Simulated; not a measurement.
# SiAsNH5 at 4 levels of theory: results, times and hardware

SiAsNH5 has 8 atoms, and is taken here as neutral and with spin multiplicity 2. A run at the MP2/def2-SVP level (89 basis functions) took 0.82 s, on 1 thread of an AMD EPYC 9R45 (Zen 5).

Neighbour distances include: Si–As 2.37 Å, As–N 1.86 Å, As–H 1.54 Å, Si–H 1.50 Å. Single points, run with an electronic-structure code. Settings: def2-SVP (89 functions); unrestricted. Hardware for each run: 1 thread of an AMD EPYC 9R45 (Zen 5).

| Method | Energy (hartree) | Correlation energy (hartree) | Wall time | Notes |
| --- | --- | --- | --- | --- |
| PBE | −2582.10215 | – | 1.1 s |  |
| HF | −2580.03353 | – | 0.86 s |  |
| B3LYP | −2582.72319 | – | 1.7 s |  |
| MP2 | −2580.52573 | −0.49220 | 0.82 s | 15 frozen orbitals |

No ratio to PBE is drawn for B3LYP or MP2, because of searches for a lower state.

The MP2 run was launched with `dft run in.yaml --threads 1 --pin off --max-ram 3480MiB --events-out events.jsonl --progress --plain --runs-dir runs`.

Times are wall-clock times, each measured once on a host shared with other jobs, which makes it rough. The times of the program are those of a development build of December 2026. Unless noted, its times include a search for a lower state from other starts. The results hold for the settings shown, and need not be converged.
